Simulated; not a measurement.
# Si127Se: results and run times by method

The system is a supercell of composition Si127Se with a charge of +1 per cell. A run at the HSE06 level (128 atoms, 1×1×1 shifted k mesh) finished in 2.0 min, on one NVIDIA GB200 GPU and 8 threads of an Arm Neoverse V2. Every run below took under five minutes.

Cell: 128 atoms, edges of 15.366 Å, angles of 60°, 20.04 Å³ per atom. Single point with forces, populations and analysis of states, computed with an electronic-structure code. Settings: plane waves to 420 eV with PAW; a 1×1×1 shifted k mesh; spin-polarised; symmetry off. HSE06 took 2.0 min on one NVIDIA GB200 GPU and 8 threads of an Arm Neoverse V2. Result: largest force 0.079 eV/Å.

At one k point in this cell, the results of HSE06 may be off.

Starting cell: 128 atoms, edges of 15.366 Å, angles of 60°, 20.04 Å³ per atom. Its atoms' positions may differ from those above. Relaxation of the atoms, run with an electronic-structure code. Further output: populations. Settings: plane waves to 420 eV with PAW; a 1×1×1 shifted k mesh; spin-polarised; symmetry off. PBEsol took 11 s on one NVIDIA GB200 GPU and 8 threads of an Arm Neoverse V2. Result: gap 0.12 eV, net moment 1.00 μB.

The HSE06 run was launched with `dft run in.yaml --threads 8 --pin off --max-ram 118750MiB --runs-dir r --events-out ev --progress --plain --backend cuda --devices 0, --max-vram 170GiB`.

Times are wall-clock times, each measured once on a host shared with other jobs, which makes it rough. Other jobs may have used the GPU too. The times of the program are those of a development build of December 2026. With spin, its times can include a search for a lower state. Gaps lie between the cell's highest filled and lowest empty level on the k mesh. The results hold for the settings shown, and need not be converged.
